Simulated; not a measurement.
# How long does CCSD(T) take for C4H4BN3?

C4H4BN3 (SMILES Bn1ccnc1C#N) has 12 atoms, and is taken here as neutral and with spin multiplicity 1. A run at the CCSD(T)/def2-SVP level (132 basis functions) finished in 30 s, on 2 threads of an Intel Xeon at 2.7 GHz. Every run below took under a minute.

Neighbour distances include: C–N 1.17 to 1.41 Å, C–C 1.38 to 1.43 Å, B–N 1.44 Å, C–H 1.09 to 1.10 Å. Single points, computed with an electronic-structure code. Each run used 2 threads of an Intel Xeon at 2.7 GHz.

| Method | Basis | Energy (hartree) | Correlation energy (hartree) | Wall time | Notes |
| --- | --- | --- | --- | --- | --- |
| MP2 | def2-TZVPP (304 functions) | −343.24951 | −1.30269 | 13 s | 8 frozen orbitals |
| CCSD(T) | def2-SVP (132 functions) | −342.71409 | −1.15180 | 30 s | 8 frozen orbitals |

No ratio is drawn from the two times, since the runs differ in settings.

Another geometry was used too. Neighbour distances include: C–N 1.15 to 1.39 Å, C–C 1.36 to 1.41 Å, B–N 1.42 Å, C–H 1.07 Å. Single point, run with an electronic-structure code. Settings: def2-SVP (132 functions); no search from other starts. r²SCAN-D4 took 2.5 s on 2 threads of an Intel Xeon at 2.7 GHz. Result: energy −343.46923 hartree, HOMO–LUMO gap 3.63 eV.

The CCSD(T)/def2-SVP run was launched with `dft run input.yaml --threads 2 --pin off --max-ram 5220MiB --events-out events.jsonl --progress --plain --runs-dir runs`.

Each time is the wall time of a single run on a shared host, where other jobs can slow it. The program was a development build of December 2026, and later builds may differ in speed. Unless noted, its times include a search for a lower state from other starts. Results belong to these settings; their convergence is not shown here.
